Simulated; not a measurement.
# AlBH2Cl2 at 6 levels of theory: results, times and hardware

AlBH2Cl2 has 6 atoms, and is taken here as neutral and with spin multiplicity 1. A run at the CCSD(T)/def2-TZVPP level (185 basis functions) needed 51 s, on 2 threads of an Arm Neoverse V1. Every run below took under a minute.

Neighbour distances include: Al–Cl 2.10 Å, B–Cl 1.74 Å, Al–B 2.14 Å, Al–H 1.58 Å. Single points, computed with an electronic-structure code. Settings: def2-TZVPP (185 functions). Each one ran with 2 threads of an Arm Neoverse V1.

| Method | Energy (hartree) | Correlation energy (hartree) | HOMO–LUMO gap (eV) | Wall time | Notes |
| --- | --- | --- | --- | --- | --- |
| PBE-D4 | −1188.43985 | – | – | 2.5 s |  |
| r²SCAN-D4 | −1188.88987 | – | – | 7.0 s |  |
| B3LYP-D4 | −1189.06305 | – | – | 4.3 s |  |
| PBE0-D4 | −1188.54500 | – | 4.50 | 5.5 s |  |
| ωB97M-V | −1188.91980 | – | – | 14 s |  |
| CCSD(T) | −1187.51243 | −0.62241 | – | 51 s | 16 frozen orbitals |

With matching settings and hardware, r²SCAN-D4 took about 2.9 times as long as PBE-D4, ωB97M-V about 5.5 times and CCSD(T) about 21 times.

The CCSD(T) run was launched with `dft run in.yaml --threads 2 --pin off --events-out ev --progress --plain --max-ram 4352MiB`.

Each time is the wall time of a single run on a shared host, where other jobs can slow it. The times of the program are those of a development build of December 2026. Unless noted, its times include a search for a lower state from other starts. Results belong to these settings; their convergence is not shown here.
